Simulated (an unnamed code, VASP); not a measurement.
# The cost of calculations on Cu6InO8Cl

The system is a crystal of composition Cu6InO8Cl. A run at the r²SCAN level (16 atoms, 6×6×6 k mesh) took 58 s in the unnamed code, on 1 thread of an Arm Neoverse V2.

Cell: 16 atoms, space group Fm-3m, edges of 6.523 Å, angles of 60°, 12.27 Å³ per atom. Single point with forces, stress and field gradients, run with VASP 6.6.1. Settings: plane waves to 520 eV with PAW (Cl, Cu, In_d, O); a 6×6×6 k mesh; no spin polarisation; PBE with 1 MPI rank on an AMD EPYC 7R13 (Zen 3). Result: no gap, pressure 0.3 GPa, largest force 0.038 eV/Å.

A busy host probably lengthened the run of PBE.

Cell: 16 atoms, space group Fm-3m, edges of 6.523 Å, angles of 60°, 12.27 Å³ per atom. Single point with forces, stress, populations, fields on a grid and field gradients, run with the unnamed code. Settings: plane waves to 500 eV with PAW; a 6×6×6 k mesh; no spin polarisation. r²SCAN took 58 s on 1 thread of an Arm Neoverse V2. Result: no gap, pressure −6.4 GPa, largest force 0.037 eV/Å.

The r²SCAN run was launched with `dft run input.yaml --threads 1 --pin off --max-ram 2560MiB --backend cpu --events-out ev --progress --plain --runs-dir out`.

Times are wall-clock times, each measured once on a shared host, where other jobs can slow it. The unnamed code was a development build of December 2026, and later builds may differ in speed. The results hold for the settings shown, and need not be converged.
